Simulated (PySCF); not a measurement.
# What ωB97X and PBE0 cost for CClF3

CClF3 has 5 atoms, and is taken here as neutral and with spin multiplicity 1. A run at the PBE0-D3(BJ)/ma-def2-TZVP level (181 basis functions) took 6.5 s in PySCF, on 1 thread of an Arm Neoverse N1. Every run below took under ten seconds.

Neighbour distances: C–F 1.24 Å. No bond of normal length joins CF3 and Cl, which come within 2.49 Å. Single points, run with PySCF 2.14.0 (with in-house routines). Settings: density fitting. Hardware for each run: 1 thread of an Arm Neoverse N1.

| Method | Basis | Energy (hartree) | HOMO–LUMO gap (eV) | Dipole (D) | Wall time |
| --- | --- | --- | --- | --- | --- |
| PBE0-D3(BJ) | ma-def2-TZVP (181 functions) | −797.44810 | 4.64 | 5.68 | 6.5 s |
| ωB97X-D3(BJ) | def2-TZVP (161 functions) | −797.94663 | 9.33 | 5.95 | 6.4 s |

No ratio is drawn from the two times, since the runs differ in settings.

Times are wall-clock times, each measured once on a host shared with other jobs, which makes it rough. The results hold for the settings shown, and need not be converged.
